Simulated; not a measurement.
What PBE and HSE06 cost for Hf6NO16

The system is a supercell of composition Hf6NO16. A run at the HSE06 level (23 atoms, 1×1×1 shifted k mesh) needed 31 s, on one NVIDIA H100 GPU and 2 threads of an AMD EPYC 7R13 (Zen 3), building on an earlier run. Every run below took under a minute.

Cell: 23 atoms, edges of 7.192, 7.352 and 7.330 Å, angles of 58.7°, 60.8° and 60.5°, 11.91 Å³ per atom. Single points with forces, computed with an electronic-structure code. Settings: a 1×1×1 shifted k mesh; spin-polarised; total moment held. Each one ran with one NVIDIA H100 GPU and 2 threads of an AMD EPYC 7R13 (Zen 3).

Method  Basis                         Gap (eV)  Largest force (eV/Å)  Net moment (μB)  Wall time  Notes
PBE     PAW (an earlier set), 550 eV  0.51      0.018                 1.00             3.6 s
r²SCAN  PAW (an earlier set), 500 eV  0.88      0.684                 1.00             5.3 s
HSE06   PAW (an earlier set), 420 eV  1.96      1.664                 1.00             31 s       started from an earlier run; also populations, field gradients and analysis of states

No ratio to PBE is drawn for r²SCAN or HSE06, since the runs differ in settings. At one k point in this cell, the results of HSE06 may be off.

Times are wall-clock times, each measured once on a shared host, where other jobs can slow it. Other jobs may have used the GPU too. The program was a development build of December 2026, and later builds may differ in speed. With spin, its times can include a search for a lower state. Gaps lie between the cell's highest filled and lowest empty level on the k mesh. The 1×1×1 mesh is coarse, and a denser one would cost more. Results belong to these settings; their convergence is not shown here.
